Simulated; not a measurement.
# CH4BO at 6 levels of theory: results, times and hardware

CH4BO has 7 atoms, and is taken here with a charge of +1 and with spin multiplicity 1. A run at the CCSD(T)/def2-TZVPP level (149 basis functions) finished in 15 s, on 2 threads of an Intel Xeon Platinum 8259CL (Cascade Lake).

Neighbour distances include: C–O 1.26 Å, B–C 1.55 Å, O–H 0.98 Å, C–H 1.10 Å. Single points, run with an electronic-structure code. Settings: def2-TZVPP (149 functions). Each run used 2 threads of an Intel Xeon Platinum 8259CL (Cascade Lake).
- PBE-D4: 1.5 s; energy −140.10685 hartree
- r²SCAN-D4: 2.6 s; energy −140.20225 hartree
- B3LYP-D4: 2.3 s; energy −140.29852 hartree
- PBE0-D4: 2.2 s; energy −140.11714 hartree, HOMO–LUMO gap 7.30 eV
- ωB97M-V: 6.0 s; energy −140.22411 hartree
- CCSD(T) (3 frozen orbitals): 15 s; energy −139.99649 hartree, correlation energy −0.51357 hartree

At the same numerical settings on the same kind of machine, r²SCAN-D4 took about 1.7 times as long as PBE-D4, ωB97M-V about 4.0 times and CCSD(T) about 10 times.

The CCSD(T) run was launched with `dft run in.yaml --threads 2 --pin off --events-out ev --progress --plain --max-ram 4352MiB`.

Each time is the wall time of a single run on a shared host, where other jobs can slow it. The program was a development build of December 2026, and later builds may differ in speed. Unless noted, its times include a search for a lower state from other starts. The results hold for the settings shown, and need not be converged.
